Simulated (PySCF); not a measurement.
# The cost of calculations on C5H6BrCl2

C5H6BrCl2 has 14 atoms, and is taken here with a charge of +1 and with spin multiplicity 1. A run at the PBE0/6-311G** level (222 basis functions) took 18 s in PySCF, on 1 thread of an Arm Neoverse V2. Every run below took under a minute.

Neighbour distances: C–Br 2.10 Å, C–Cl 1.67 Å, C–C 1.32 to 1.51 Å, C–H 1.08 to 1.09 Å. Single points, run with PySCF 2.14.0 (with in-house routines). Settings: density fitting. Each run used 1 thread of an Arm Neoverse V2.

| Method | Basis | Energy (hartree) | HOMO–LUMO gap (eV) | Wall time |
| --- | --- | --- | --- | --- |
| revPBE | pcSseg-1 (204 functions) | −3687.57507 | 1.48 | 29 s |
| PBE0 | 6-311G** (222 functions) | −3687.52960 | 3.34 | 18 s |

No cost ratio is given, since the runs differ in settings.

Each time is the wall time of a single run on a shared host, where other jobs can slow it. Results belong to these settings; their convergence is not shown here.
